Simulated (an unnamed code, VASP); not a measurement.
Timings for Ca5Pb3S8: PBEsol and HSE06

The system is a periodic cell of composition Ca5Pb3S8. A run at the HSE06 level (64 atoms, 1×1×1 shifted k mesh) finished in 27 min in VASP, with 4 MPI ranks on an Intel Xeon 6975P-C (Granite Rapids).

Cell: 64 atoms, space group P1, edges of 11.499 Å, angles of 90°, 23.76 Å³ per atom. Single points with forces and stress, run with VASP 6.6.1. Settings: a 1×1×1 shifted k mesh; no spin polarisation; symmetry off.

Method  Basis                         Gap (eV)  Pressure (GPa)  Largest force (eV/Å)  Wall time  Hardware                                          Notes
PBEsol  PAW (Ca_sv, Pb_d, S), 500 eV  2.54      0.1             0.028                 17 min     1 MPI rank, Intel Xeon                            also fields on a grid
HSE06   PAW (Ca_sv, Pb_d, S), 400 eV  3.31      2.0             0.054                 27 min     4 MPI ranks, Intel Xeon 6975P-C (Granite Rapids)  PRECFOCK = Fast

No cost ratio is given, since the runs differ in hardware and settings. The time of HSE06 includes a first step with PBE, which took 3.8 min. A busy host probably lengthened the run of HSE06.

The cell is the same as above. Single point with forces, populations and analysis of states, run with the unnamed code. Settings: plane waves to 420 eV with PAW; a 1×1×1 shifted k mesh; no spin polarisation; symmetry off. HSE06 result: gap 3.30 eV, largest force 0.039 eV/Å.

Each step of the HSE06 (VASP) run was launched with:
    mpirun -np 4 vasp_std > vasp.out

Times are wall-clock times, each measured once on a shared host, where other jobs can slow it. Gaps are read on the k mesh, which can miss the band edges. Results belong to these settings; their convergence is not shown here.
